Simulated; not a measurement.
# K3RuO3 at 2 levels of theory: results, times and hardware

The system is a crystal of composition K3RuO3. A run at the r²SCAN level (14 atoms, 6×6×6 k mesh) needed 8.4 min, on 1 thread of an Intel Xeon 6975P-C (Granite Rapids). Every run below took under ten minutes.

Cell: 14 atoms, space group P6_3/m, edges of 7.969, 7.969 and 5.569 Å, angles of 90°, 90° and 120°, 21.88 Å³ per atom. Single points with forces, stress and populations, run with an electronic-structure code. Settings: a 6×6×6 k mesh; spin-polarised. Hardware for each run: 1 thread of an Intel Xeon 6975P-C (Granite Rapids).
- PBE (plane waves to 420 eV with PAW; also bands on a path, DOS and fields on a grid): 4.1 min; no gap, pressure 0.0 GPa, largest force 0.001 eV/Å, net moment 2.00 μB
- r²SCAN (plane waves to 500 eV with PAW): 8.4 min; no gap, pressure −1.7 GPa, largest force 0.257 eV/Å, net moment 2.00 μB

No ratio is drawn from the two times, since the runs differ in settings.

The r²SCAN run was launched with `dft run input.yaml --threads 1 --pin off --max-ram 2560MiB --backend cpu --events-out ev --progress --plain --runs-dir out`.

Times are wall-clock times, each measured once on a shared host, where other jobs can slow it. The program was a development build of December 2026, and later builds may differ in speed. With spin, its times can include a search for a lower state. Some runs may not have reached the lowest state. Results belong to these settings; their convergence is not shown here.
